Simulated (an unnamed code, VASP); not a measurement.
# BiP: results and run times by method

The system is a slab of composition BiP. A run at the HSE06 level (2 atoms, 6×6×1 k mesh) finished in 45 s in the unnamed code, on 4 threads of an Arm Neoverse V1.

Cell: 2 atoms, edges of 3.852, 3.852 and 26.586 Å, angles of 90°, 90° and 120°. Single points with forces and stress, run with the unnamed code. Settings: no spin polarisation.

| Method | Basis | k mesh | Gap (eV) | Largest force (eV/Å) | Wall time | Hardware | Notes |
| --- | --- | --- | --- | --- | --- | --- | --- |
| PBE | PAW, 420 eV | 6×6×1 | 1.51 | 0.229 | 1.5 s | 4 threads, Arm Neoverse V1 |  |
| r²SCAN | PAW, 500 eV | 12×12×1 | 1.85 | 0.001 | 32 s | 2 threads, Arm Neoverse N1 | also bands on a path |
| HSE06 | PAW, 420 eV | 6×6×1 | 2.13 | 0.166 | 45 s | 4 threads, Arm Neoverse V1 |  |
| PBE0 | PAW, 420 eV | 6×6×1 | 2.77 | 0.191 | 23 s | 1 × NVIDIA H100 + 2 threads, AMD EPYC 7R13 (Zen 3) | also bands on a path |

On like hardware and at like settings, HSE06 took about 31 times as long as PBE. No ratio to PBE is drawn for r²SCAN or PBE0, since the runs differ in hardware and settings. From PBE to HSE06 the gap goes from 1.51 to 2.13 eV.

The cell is the same as above. Single points with forces and stress, run with VASP 6.6.1. Settings: a 6×6×1 k mesh; no spin polarisation. Hardware for each run: 1 MPI rank on an AMD EPYC (Zen 5).

| Method | Basis | Gap (eV) | Largest force (eV/Å) | Notes |
| --- | --- | --- | --- | --- |
| PBE | PAW (Bi_d, P), 400 eV | 1.51 | 0.225 | also fields on a grid |
| r²SCAN | PAW (Bi_d, P), 440 eV | 1.85 | 0.020 | also fields on a grid |
| HSE06 | PAW (Bi_d, P), 400 eV | 2.13 | 0.172 |  |

The gap is 0.62 eV wider with HSE06 than with PBE.

The starting cell is the same as above. Relaxation of the atoms and part of the cell, run with the unnamed code. Further output: fields on a grid. Settings: plane waves to 420 eV with PAW; a 6×6×1 k mesh; no spin polarisation. HSE06 took 74 s on one NVIDIA H100 GPU and 2 threads of an AMD EPYC 7R13 (Zen 3). Result: gap 2.17 eV.

Another structure of this composition, at the start: 2 atoms, edges of 3.878, 3.878 and 26.586 Å, angles of 90°, 90° and 120°. Relaxations of the atoms and part of the cell, computed with the unnamed code. Settings: a 12×12×1 k mesh; no spin polarisation. Each one ran with one NVIDIA H100 GPU and 2 threads of an AMD EPYC 7R13 (Zen 3).

| Method | Basis | Gap (eV) | Wall time |
| --- | --- | --- | --- |
| LDA | PAW, 420 eV | 1.36 | 12 s |
| r²SCAN | PAW, 500 eV | 1.85 | 11 s |

No cost ratio is given, since the runs differ in settings.

The HSE06 (unnamed code, single point) run was launched with `dft run input.yaml --threads 4 --pin off --max-ram 4608MiB --backend cpu --events-out ev --progress --plain --runs-dir out`.

Each time is the wall time of a single run on a host shared with other jobs, which makes it rough. Other jobs may have used the GPU too. The times of the unnamed code are those of a development build of December 2026. Gaps lie between the cell's highest filled and lowest empty level on the k mesh. Results belong to these settings; their convergence is not shown here.
